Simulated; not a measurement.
# What PBE and r²SCAN cost for MgClF

The system is a slab of composition MgClF. A run at the r²SCAN level (3 atoms, 12×12×1 k mesh) finished in 17 s, on 2 threads of an Arm Neoverse V1.

Cell: 3 atoms, edges of 3.355, 3.355 and 28.743 Å, angles of 90°, 90° and 120°. Single points with forces, stress and bands on a path, computed with an electronic-structure code. Settings: a 12×12×1 k mesh; no spin polarisation. Hardware for each run: 2 threads of an Arm Neoverse V1.

| Method | Basis | Gap (eV) | Largest force (eV/Å) | Wall time |
| --- | --- | --- | --- | --- |
| PBE | PAW, 420 eV | 4.30 | 0.201 | 5.5 s |
| r²SCAN | PAW, 500 eV | 5.02 | 0.000 | 17 s |

No ratio is drawn from the two times, since the runs differ in settings.

The r²SCAN run was launched with `dft run input.yaml --threads 2 --pin off --max-ram 2764MiB --backend cpu --events-out ev --progress --plain --runs-dir out`.

Times are wall-clock times, each measured once on a shared host, where other jobs can slow it. The times of the program are those of a development build of December 2026. Gaps lie between the cell's highest filled and lowest empty level on the k mesh. The results hold for the settings shown, and need not be converged.
